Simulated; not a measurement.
What r²SCAN and HSE06 cost for Na2S

The system is a periodic cell of composition Na2S. A run at the HSE06 level (96 atoms, 1×1×1 k mesh) needed 75 s, on one NVIDIA H100 GPU and 4 threads of an AMD EPYC 7R13 (Zen 3).

Cell: 96 atoms, space group Fm-3m, edges of 13.000 Å, angles of 90°, 22.89 Å³ per atom. Single points with forces, populations and analysis of states, run with an electronic-structure code. Settings: a 1×1×1 k mesh; no spin polarisation. Hardware for each run: one NVIDIA H100 GPU and 4 threads of an AMD EPYC 7R13 (Zen 3).

Method  Basis        Gap (eV)  Wall time
r²SCAN  PAW, 500 eV  3.10      14 s
HSE06   PAW, 420 eV  3.55      75 s

No ratio is drawn from the two times, since the runs differ in settings.

The HSE06 run was launched with:
    dft run in.yaml --threads 4 --pin off --max-ram 61750MiB --runs-dir r --events-out ev --progress --plain --backend cuda --devices 0, --max-vram 37GiB

Times are wall-clock times, each measured once on a host shared with other jobs, which makes it rough. Other jobs may have used the GPU too. The program was a development build of December 2026, and later builds may differ in speed. Gaps are read on the k mesh, which can miss the band edges. The results hold for the settings shown, and need not be converged.
